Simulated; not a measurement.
# Tl3Te5 at 2 levels of theory: results, times and hardware

The system is a crystal of composition Tl3Te5. A run at the r²SCAN level (8 atoms, 6×6×6 k mesh) needed 3.2 min, on 1 thread of an Intel Xeon Platinum 8375C (Ice Lake).

Cell: 8 atoms, space group Pm-3m, edges of 6.446 Å, angles of 90°, 33.47 Å³ per atom. Single points with forces and stress, run with an electronic-structure code. Settings: no spin polarisation. Each one ran with 1 thread of an Intel Xeon Platinum 8375C (Ice Lake).
- PBE (plane waves to 420 eV with PAW; 4×4×4 mesh): 7.4 s; no gap, pressure 0.3 GPa
- r²SCAN (plane waves to 500 eV with PAW; 6×6×6 mesh; also bands on a path, DOS, Bader charges, populations and fields on a grid): 3.2 min; no gap, pressure −0.9 GPa

No ratio is drawn from the two times, since the runs differ in settings.

The r²SCAN run was launched with `dft run input.yaml --threads 1 --pin off --max-ram 2560MiB --backend cpu --events-out ev --progress --plain --runs-dir out`.

Times are wall-clock times, each measured once on a shared host, where other jobs can slow it. The times of the program are those of a development build of December 2026. Results belong to these settings; their convergence is not shown here.
